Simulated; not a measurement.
# AlO2: results and run times by method

The system is a crystal of composition AlO2. A relaxation of cell and atoms at the r²SCAN level (12 atoms, 3×8×5 k mesh) took 61 s, on 4 threads of an Arm Neoverse V2. Every run below took under five minutes.

Starting cell: 12 atoms, space group Pnma, edges of 9.440, 2.840 and 4.420 Å, angles of 90°, 9.87 Å³ per atom. Relaxations of cell and atoms, run with an electronic-structure code. Settings: a 3×8×5 k mesh; no spin polarisation. Each run used 4 threads of an Arm Neoverse V2.
- LDA (plane waves to 420 eV with PAW (an earlier set)): 24 s; relaxed volume 8.74 Å³/atom, no gap
- PBE (plane waves to 420 eV with PAW (an earlier set)): 28 s; relaxed volume 9.37 Å³/atom, no gap
- r²SCAN (plane waves to 500 eV with PAW (an earlier set)): 61 s; relaxed volume 9.04 Å³/atom, no gap

No ratio to PBE is drawn for r²SCAN, since the runs differ in settings.

The r²SCAN run was launched with `dft run input.yaml --threads 4 --pin off --max-ram 10240MiB --backend cpu --events-out ev --progress --plain --runs-dir out`.

Times are wall-clock times, each measured once on a host shared with other jobs, which makes it rough. The times of the program are those of a development build of December 2026. Results belong to these settings; their convergence is not shown here.
